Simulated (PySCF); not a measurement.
Timings for C6H9N: PBE0 and B3LYP

C6H9N (SMILES C=CC(C)(C)C#N) has 16 atoms, and is taken here as neutral and with spin multiplicity 1. A TDDFT calculation at the B3LYP/def2-SVPD level (212 basis functions) took 59 s in PySCF, on 1 thread of an Arm Neoverse N1. Every run below took under a minute.

Neighbour distances: C–N 1.15 Å, C–C 1.34 to 1.64 Å, C–H 1.07 to 1.22 Å. TDDFT calculation with polarisability, computed with PySCF 2.14.0 (with in-house routines). Settings: def2-SVPD (212 functions); density fitting. B3LYP (5 singlets and 2 triplets) took 59 s on 1 thread of an Arm Neoverse N1. Result: lowest singlet excitation 6.81 eV, HOMO–LUMO gap 7.12 eV.

The geometry is the same as above. NMR calculation with field gradients, run with PySCF 2.14.0 (with in-house routines). Settings: pcSseg-1 (164 functions); density fitting. PBE0 took 36 s on 1 thread of an Arm Neoverse N1. Result: mean C shielding 100.2 ppm, mean H shielding 27.91 ppm, HOMO–LUMO gap 7.66 eV.

Times are wall-clock times, each measured once on a shared host, where other jobs can slow it. The results hold for the settings shown, and need not be converged.
